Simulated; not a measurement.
What PBE and CCSDT(Q) cost for BNHS

BNHS has 4 atoms, and is taken here as neutral and with spin multiplicity 4, which need not be its ground state. A run at the CCSDT(Q)/cc-pVDZ level (51 basis functions) finished in 7.4 min, on 1 thread of an AMD EPYC.

Neighbour distances: N–S 1.65 Å, N–H 1.03 Å. No bond of normal length joins B and NHS, which come within 3.19 Å. The geometry need not be a minimum. Single points, run with an electronic-structure code. Each one ran with 1 thread of an AMD EPYC.

Method         Basis                   Energy (hartree)  Correlation energy (hartree)  Wall time  Notes
PBE            cc-pVDZ (51 functions)  −477.84758        –                             38 s       unrestricted
r²SCAN         cc-pVDZ (51 functions)  −478.05033        –                             57 s       unrestricted
HF             cc-pVDZ (51 functions)  −477.03067        –                             8.0 s      unrestricted
B3LYP          cc-pVDZ (51 functions)  −478.14512        –                             16 s       unrestricted
PBE0           cc-pVDZ (51 functions)  −477.88177        –                             19 s       unrestricted
ωB97M-V        cc-pVDZ (51 functions)  −478.06785        –                             62 s       unrestricted
B2PLYP         cc-pVDZ (51 functions)  −477.90446        –                             24 s       7 frozen orbitals; unrestricted
MP2            cc-pVDZ (51 functions)  −477.33567        −0.30499                      34 s       no frozen orbitals; unrestricted; also forces
RPA@PBE        cc-pVDZ (51 functions)  −477.56021        −0.56846                      39 s       7 frozen orbitals; unrestricted
MRCISD+Q(9,8)  STO-3G (20 functions)   −471.69935        –                             43 s       frozen core; restricted open-shell
CCSD(T)        cc-pVDZ (51 functions)  −477.39117        −0.36050                      1.8 min    7 frozen orbitals; unrestricted
CCSDT          STO-3G (20 functions)   −471.69887        −0.12118                      33 s       7 frozen orbitals; restricted open-shell
CCSDT(Q)       cc-pVDZ (51 functions)  −477.39403        −0.36335                      7.4 min    7 frozen orbitals; unrestricted

No ratio to PBE/cc-pVDZ is drawn for the higher levels, because of different settings or searches for a lower state. CCSDT(Q)/cc-pVDZ lies 2.86 millihartree below CCSD(T)/cc-pVDZ. The T1 diagnostic reaches 0.048, so coupled cluster is less dependable here than usual. A busy host probably lengthened several of these runs.

The CCSDT(Q)/cc-pVDZ run was launched with:
    dft run in.yaml --threads 1 --pin off --events-out ev --progress --plain --max-ram 2393MiB

Times are wall-clock times, each measured once on a shared host, where other jobs can slow it. The times of the program are those of a development build of December 2026. Unless noted, its times include a search for a lower state from other starts. Results belong to these settings; their convergence is not shown here.
